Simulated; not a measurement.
How long does CCSD(T) take for B2N2H6F2?

B2N2H6F2 (SMILES F[BH-]1[NH2+][BH-](F)[NH2+]1) has 12 atoms, and is taken here as neutral and with spin multiplicity 1. A run at the CCSD(T)/def2-TZVPP level (270 basis functions) took 5.5 min, on 4 threads of an Arm Neoverse V1.

Neighbour distances: B–F 1.38 Å, B–N 1.60 Å, N–H 1.01 to 1.02 Å, B–H 1.21 Å. Single points, run with an electronic-structure code. Each run used 4 threads of an Arm Neoverse V1.

Method      Basis                       Energy (hartree)  Correlation energy (hartree)  HOMO–LUMO gap (eV)  Dipole (D)  Wall time  Notes
BLYP-D4     def2-TZVPP (270 functions)  −362.80756        –                             6.56                –           2.5 s
revPBE-D4   def2-TZVPP (270 functions)  −362.77816        –                             6.64                –           2.3 s
B97M-V      def2-TZVPP (270 functions)  −362.80931        –                             7.31                –           11 s
r²SCAN-D4   def2-TZVPP (270 functions)  −362.70559        –                             7.75                0.77        5.5 s      also forces
HSE06-D4    def2-TZVPP (270 functions)  −362.48075        –                             8.22                –           3.4 s
PBE0-D4     def2-TZVPP (270 functions)  −362.49870        –                             9.00                –           3.2 s
r²SCAN0-D4  def2-TZVPP (270 functions)  −362.66703        –                             9.75                –           5.5 s
B2PLYP      def2-TZVPP (270 functions)  −362.63779        –                             –                   –           6.5 s      6 frozen orbitals
MP2         def2-QZVPP (522 functions)  −362.27906        −1.24770                      –                   –           30 s       6 frozen orbitals
RPA@PBE     def2-TZVPP (270 functions)  −362.76050        −1.80904                      –                   –           7.0 s      6 frozen orbitals
CCSD(T)     def2-TZVPP (270 functions)  −362.23945        −1.22410                      –                   –           5.5 min    6 frozen orbitals

At the same numerical settings on the same kind of machine, B2PLYP/def2-TZVPP took about 2.6 times as long as BLYP-D4/def2-TZVPP, RPA@PBE/def2-TZVPP about 2.8 times and CCSD(T)/def2-TZVPP about 130 times. No ratio to BLYP-D4/def2-TZVPP is drawn for r²SCAN-D4/def2-TZVPP or MP2/def2-QZVPP, since the runs differ in settings.

The CCSD(T)/def2-TZVPP run was launched with:
    dft run in.yaml --threads 4 --pin off --events-out ev --progress --plain --max-ram 10444MiB

Each time is the wall time of a single run on a shared host, where other jobs can slow it. The program was a development build of December 2026, and later builds may differ in speed. Unless noted, its times include a search for a lower state from other starts. The results hold for the settings shown, and need not be converged.
